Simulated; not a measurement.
# HfSiH4O4F4 at 10 levels of theory: results, times and hardware

HfSiH4O4F4 has 14 atoms, and is taken here as neutral and with spin multiplicity 1. A run at the CCSD(T)/def2-TZVPP level needed 29 s, on one NVIDIA H100 GPU and 2 threads of an AMD EPYC 7R13 (Zen 3).

Neighbour distances include: Hf–Si 3.28 Å, Hf–F 2.12 Å, Hf–O 1.92 to 2.26 Å, Si–F 1.61 to 1.87 Å. Single points, computed with an electronic-structure code. Settings: def2-TZVPP; core potential.

| Method | Energy (hartree) | Dipole (D) | Wall time | Hardware | Notes |
| --- | --- | --- | --- | --- | --- |
| LDA | −1035.17550 | 5.60 | 1.9 s | 8 threads, Intel Xeon Platinum 8559C (Emerald Rapids) | also forces |
| PBE-D4 | −1040.28891 | 5.47 | 2.4 s | 8 threads, Intel Xeon Platinum 8559C (Emerald Rapids) | also forces |
| B97M-V | −1040.80515 | 5.41 | 7.0 s | 8 threads, Intel Xeon Platinum 8559C (Emerald Rapids) | also forces |
| r²SCAN-D4 | −1040.81183 | 5.50 | 3.9 s | 8 threads, Intel Xeon Platinum 8559C (Emerald Rapids) | also forces |
| B3LYP-D4 | −1041.16078 | 5.49 | 5.5 s | 8 threads, Intel Xeon Platinum 8559C (Emerald Rapids) | also forces |
| PBE0-D4 | −1040.27579 | 5.49 | 5.6 s | 8 threads, Intel Xeon Platinum 8559C (Emerald Rapids) | also forces |
| ωB97M-V | −1040.84553 | 5.40 | 11 s | 8 threads, Intel Xeon Platinum 8559C (Emerald Rapids) | also forces |
| PBE-QIDH | −1040.03413 | – | 6.9 s | 8 threads, Intel Xeon Platinum 8559C (Emerald Rapids) |  |
| MP2 | −1039.28869 | – | 5.8 s | 8 threads, Intel Xeon Platinum 8559C (Emerald Rapids) |  |
| CCSD(T) | −1039.36741 | – | 29 s | 1 × NVIDIA H100 + 2 threads, AMD EPYC 7R13 (Zen 3) |  |

At the same numerical settings on the same kind of machine, r²SCAN-D4 took about 1.6 times as long as PBE-D4, and ωB97M-V about 4.7 times. No ratio to PBE-D4 is drawn for PBE-QIDH, MP2 or CCSD(T), since the runs differ in hardware or settings.

The MP2 run was launched with `dft run input.yaml --threads 8 --pin off --max-ram 18432MiB --backend cpu --events-out ev --progress --plain --runs-dir out`.

Times are wall-clock times, each measured once on a shared host, where other jobs can slow it. Other jobs may have used the GPU too. The program was a development build of December 2026, and later builds may differ in speed. Unless noted, its times include a search for a lower state from other starts. The results hold for the settings shown, and need not be converged.
